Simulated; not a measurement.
# What PBEsol and r²SCAN cost for CaClF

The system is a crystal of composition CaClF. A relaxation of cell and atoms at the r²SCAN+rVV10 level (6 atoms, 6×6×4 k mesh) needed 2.7 min, on 2 threads of an Arm Neoverse V1. Every run below took under five minutes.

Starting cell: 6 atoms, space group Pmmn, edges of 3.911, 4.172 and 8.440 Å, angles of 90°, 22.95 Å³ per atom. Relaxation of cell and atoms, run with an electronic-structure code. Further output: fields on a grid. Settings: plane waves to 500 eV with PAW; a 6×6×4 k mesh; no spin polarisation. r²SCAN+rVV10 took 2.7 min on 2 threads of an Arm Neoverse V1. Result: relaxed volume 22.14 Å³/atom, gap 5.14 eV.

Starting cell: 6 atoms, space group Pmmn, edges of 3.283, 3.782 and 8.282 Å, angles of 90°, 17.14 Å³ per atom. Relaxation of cell and atoms, run with an electronic-structure code. Settings: plane waves to 420 eV with PAW; a 6×6×4 k mesh; no spin polarisation. PBEsol took 70 s on 2 threads of an Arm Neoverse V1. Result: relaxed volume 22.95 Å³/atom, gap 4.73 eV.

The r²SCAN+rVV10 run was launched with `dft run input.yaml --threads 2 --pin off --max-ram 2211MiB --backend cpu --events-out ev --progress --plain --runs-dir out`.

Each time is the wall time of a single run on a shared host, where other jobs can slow it. The program was a development build of December 2026, and later builds may differ in speed. Gaps are read on the k mesh, which can miss the band edges. The results hold for the settings shown, and need not be converged.
